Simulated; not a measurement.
# How long does CCSD(T) take for CH3BZn?

CH3BZn (SMILES B=[CH][ZnH]) has 6 atoms, and is taken here as neutral and with spin multiplicity 1. A run at the CCSD(T)/def2-TZVPP level (168 basis functions) needed 2.7 min, on 2 threads of an Arm Neoverse V2. Every run below took under five minutes.

Neighbour distances include: Zn–C 1.95 Å, B–C 1.36 Å, Zn–H 1.59 Å, C–H 1.11 Å. The geometry need not be a minimum. Single points with forces, run with an electronic-structure code. Settings: def2-TZVPP (168 functions). Hardware for each run: 2 threads of an Arm Neoverse V2.
- PBE-D4: 1.9 s; energy −1843.73842 hartree, dipole 0.51 D
- r²SCAN-D4: 3.5 s; energy −1844.04450 hartree, dipole 0.61 D
- PBE0-D4: 3.1 s; energy −1843.76483 hartree, HOMO–LUMO gap 5.46 eV, dipole 0.66 D
- ωB97M-V: 9.5 s; energy −1843.96863 hartree, dipole 0.72 D
- CCSD(T) (11 frozen orbitals): 2.7 min; energy −1842.81763 hartree, correlation energy −0.77358 hartree

On like hardware and at like settings, r²SCAN-D4 took about 1.8 times as long as PBE-D4, ωB97M-V about 5.0 times and CCSD(T) about 85 times.

The CCSD(T) run was launched with `dft run in.yaml --threads 2 --pin off --events-out ev --progress --plain --max-ram 3481MiB`.

Times are wall-clock times, each measured once on a host shared with other jobs, which makes it rough. The times of the program are those of a development build of December 2026. Unless noted, its times include a search for a lower state from other starts. The results hold for the settings shown, and need not be converged.
